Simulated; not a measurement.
Timings for C4H5AlF3N: MP2 and CCSD(T)

C4H5AlF3N has 14 atoms, and is taken here as neutral and with spin multiplicity 1. A run at the CCSD(T)/def2-SVP level (155 basis functions) needed 2.6 min, on 2 threads of an Intel Xeon at 2.5 GHz (Skylake/Cascade Lake).

Neighbour distances include: Al–N 2.27 Å, Al–C 1.98 to 2.12 Å, C–F 1.36 to 1.37 Å, C–N 1.20 Å. Single points, computed with an electronic-structure code. Hardware for each run: 2 threads of an Intel Xeon at 2.5 GHz (Skylake/Cascade Lake).

Method   Basis                       Energy (hartree)  Correlation energy (hartree)  Wall time  Notes
MP2      def2-TZVPP (360 functions)  −750.95431        −1.66588                      54 s       13 frozen orbitals
CCSD(T)  def2-SVP (155 functions)    −749.98605        −1.39513                      2.6 min    13 frozen orbitals

No cost ratio is given, since the runs differ in settings.

The CCSD(T)/def2-SVP run was launched with:
    dft run input.yaml --threads 2 --pin off --max-ram 5220MiB --events-out events.jsonl --progress --plain --runs-dir runs

Each time is the wall time of a single run on a shared host, where other jobs can slow it. The program was a development build of December 2026, and later builds may differ in speed. Unless noted, its times include a search for a lower state from other starts. The results hold for the settings shown, and need not be converged.
